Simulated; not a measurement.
# C5H8Si: results and run times by method

C5H8Si (SMILES C=CCC#C[SiH3]) has 14 atoms, and is taken here as neutral and with spin multiplicity 1. A run at the CCSD(T)/def2-SVP level (128 basis functions) took 29 s, on 2 threads of an Arm Neoverse V1. Every run below took under a minute.

Neighbour distances: Si–C 1.83 Å, C–C 1.23 to 1.52 Å, Si–H 1.50 Å, C–H 1.10 to 1.12 Å. Single points, computed with an electronic-structure code. Each one ran with 2 threads of an Arm Neoverse V1.

| Method | Basis | Energy (hartree) | Correlation energy (hartree) | Wall time | Notes |
| --- | --- | --- | --- | --- | --- |
| MP2 | def2-TZVPP (309 functions) | −483.85511 | −0.92006 | 20 s | 10 frozen orbitals |
| CCSD(T) | def2-SVP (128 functions) | −483.47119 | −0.85198 | 29 s | 10 frozen orbitals |

No cost ratio is given, since the runs differ in settings.

Another geometry was used too. Neighbour distances: Si–C 1.84 Å, C–C 1.21 to 1.50 Å, Si–H 1.47 Å, C–H 1.08 to 1.10 Å. Single point, computed with an electronic-structure code. Settings: def2-SVP (128 functions); no search from other starts. r²SCAN-D4 took 3.3 s on 2 threads of an Arm Neoverse V1. Result: energy −484.36258 hartree, HOMO–LUMO gap 6.11 eV.

The CCSD(T)/def2-SVP run was launched with `dft run input.yaml --threads 2 --pin off --max-ram 5220MiB --events-out events.jsonl --progress --plain --runs-dir runs`.

Times are wall-clock times, each measured once on a shared host, where other jobs can slow it. The program was a development build of December 2026, and later builds may differ in speed. Unless noted, its times include a search for a lower state from other starts. Results belong to these settings; their convergence is not shown here.
